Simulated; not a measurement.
C2H8BO2 at 2 levels of theory: results, times and hardware

C2H8BO2 (SMILES C=[O+]BC.O) has 13 atoms, and is taken here with a charge of +1 and with spin multiplicity 1. A run at the r²SCAN-D4/def2-SVP level (110 basis functions) needed 1.4 s, on 2 threads of an Arm Neoverse V2.

Neighbour distances include: C–O 1.23 Å, B–O 1.31 Å, B–C 1.57 Å, O–H 0.97 Å. No bond of normal length joins C2H6BO and H2O, which come within 2.06 Å. Single points, computed with an electronic-structure code. Each one ran with 2 threads of an Arm Neoverse V2.

Method     Basis                     Energy (hartree)  Wall time  Notes
r²SCAN-D4  def2-SVP (110 functions)  −255.70814        1.4 s      no search from other starts
HF         STO-3G (33 functions)     −251.31080        0.12 s

No ratio is drawn from the two times, since the runs differ in settings.

The r²SCAN-D4/def2-SVP run was launched with:
    dft run input.yaml --threads 2 --pin off --max-ram 4350MiB --events-out events.jsonl --progress --plain --runs-dir runs

Each time is the wall time of a single run on a shared host, where other jobs can slow it. The program was a development build of December 2026, and later builds may differ in speed. Unless noted, its times include a search for a lower state from other starts. Results belong to these settings; their convergence is not shown here.
